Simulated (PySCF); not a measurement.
# How long does B3LYP take for Pb2OF2?

Pb2OF2 has 5 atoms, and is taken here as neutral and with spin multiplicity 1. A run at the B3LYP level (94 basis functions) needed 6.2 s in PySCF, on 2 threads of an Arm Neoverse N1, building on an earlier run.

Neighbour distances: Pb–F 2.09 Å, Pb–O 2.12 Å. Single points with forces, computed with PySCF 2.14.0. Settings: Pb def2-SVP with ECP60, O def2-SVP, F def2-SVP (94 functions); density fitting; started from an earlier run. Hardware for each run: 2 threads of an Arm Neoverse N1.

| Method | Energy (hartree) | HOMO–LUMO gap (eV) | Dipole (D) | Wall time |
| --- | --- | --- | --- | --- |
| PBE | −660.34348 | 3.09 | 5.11 | 6.3 s |
| M06-L | −660.75812 | 3.48 | 5.81 | 9.2 s |
| HF | −657.25151 | 10.03 | 6.87 | 3.7 s |
| B3LYP | −660.66617 | 4.48 | 5.67 | 6.2 s |

No ratio to PBE is drawn for M06-L or B3LYP, because of a start from an earlier run.

The B3LYP run was launched with `OMP_NUM_THREADS=2 python run.py`.

Times are wall-clock times, each measured once on a host shared with other jobs, which makes it rough. The results hold for the settings shown, and need not be converged.
